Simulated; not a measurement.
C2H3SbSi: results and run times by method

C2H3SbSi (SMILES C1=[CH][Sb]=[SiH]1) has 7 atoms, and is taken here as neutral and with spin multiplicity 1. A run at the r²SCAN-D4/def2-SVP level (87 basis functions) needed 3.9 s, on 1 thread of an Intel Xeon Platinum 8259CL (Cascade Lake).

Neighbour distances include: Si–Sb 2.81 Å, C–Sb 2.10 Å, Si–C 1.88 Å, C–C 1.34 Å. Single points, computed with an electronic-structure code. Hardware for each run: 1 thread of an Intel Xeon Platinum 8259CL (Cascade Lake).

Method     Basis                    Energy (hartree)  Wall time  Notes
r²SCAN-D4  def2-SVP (87 functions)  −607.50005        3.9 s      no search from other starts; core potential
HF         STO-3G (49 functions)    −6613.36757       1.7 s

No cost ratio is given, since the runs differ in settings.

The r²SCAN-D4/def2-SVP run was launched with:
    dft run input.yaml --threads 1 --pin off --max-ram 2610MiB --events-out events.jsonl --progress --plain --runs-dir runs

Each time is the wall time of a single run on a shared host, where other jobs can slow it. The program was a development build of December 2026, and later builds may differ in speed. Unless noted, its times include a search for a lower state from other starts. The results hold for the settings shown, and need not be converged.
